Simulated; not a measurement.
# Timings for BC23: r²SCAN and HSE06

The system is a supercell of composition BC23 with a charge of −1 per cell. A run at the HSE06 level (24 atoms, 1×1×1 shifted k mesh) finished in 4.0 s, on one NVIDIA H100 GPU and 4 threads of an AMD EPYC 7R13 (Zen 3). Every run below took under ten seconds.

Cell: 24 atoms, edges of 5.026, 5.026 and 7.539 Å, angles of 60°, 5.61 Å³ per atom. Single points with forces, populations and analysis of states, run with an electronic-structure code. Settings: a 1×1×1 shifted k mesh; no spin polarisation; symmetry off.
- r²SCAN (plane waves to 500 eV with PAW): 3.1 s on 4 threads of an AMD EPYC 7R13 (Zen 3); gap 5.17 eV, largest force 0.161 eV/Å
- HSE06 (plane waves to 420 eV with PAW): 4.0 s on one NVIDIA H100 GPU and 4 threads of an AMD EPYC 7R13 (Zen 3); largest force 0.077 eV/Å

No cost ratio is given, since the runs differ in hardware and settings. At one k point in this cell, the results of HSE06 may be off.

The HSE06 run was launched with `dft run in.yaml --threads 4 --pin off --max-ram 42750MiB --runs-dir r --events-out ev --progress --plain --backend cuda --devices 0, --max-vram 37GiB`.

Each time is the wall time of a single run on a shared host, where other jobs can slow it. Other jobs may have used the GPU too. The times of the program are those of a development build of December 2026. Gaps lie between the cell's highest filled and lowest empty level on the k mesh. The 1×1×1 mesh is coarse, and a denser one would cost more. Results belong to these settings; their convergence is not shown here.
